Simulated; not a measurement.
Timings for Si54N: PBE, HSE06 and more

The system is a supercell of composition Si54N. A run at the HSE06 level (55 atoms, 1×1×1 shifted k mesh) needed 86 s, on 8 threads of an Intel Xeon 6975P-C (Granite Rapids). Every run below took under five minutes.

Cell: 55 atoms, edges of 11.603 Å, angles of 60°, 20.08 Å³ per atom. Single points with forces, computed with an electronic-structure code. Settings: spin-polarised; total moment held. Each run used 8 threads of an Intel Xeon 6975P-C (Granite Rapids).

Method  Basis                         k mesh         Gap (eV)  Largest force (eV/Å)  Net moment (μB)  Wall time
PBE     PAW (an earlier set), 420 eV  2×2×2 shifted  0.15      0.200                 1.00             17 s
r²SCAN  PAW (an earlier set), 500 eV  1×1×1 shifted  0.61      0.370                 1.00             15 s
HSE06   PAW (an earlier set), 420 eV  1×1×1 shifted  0.93      0.393                 1.00             86 s

No ratio to PBE is drawn for r²SCAN or HSE06, since the runs differ in settings. At one k point in this cell, the results of HSE06 may be off.

The HSE06 run was launched with:
    dft run input.yaml --threads 8 --pin off --max-ram 18841MiB --backend cpu --events-out ev --progress --plain --runs-dir out

Each time is the wall time of a single run on a host shared with other jobs, which makes it rough. The program was a development build of December 2026, and later builds may differ in speed. With spin, its times can include a search for a lower state. Gaps lie between the cell's highest filled and lowest empty level on the k mesh. Results belong to these settings; their convergence is not shown here.
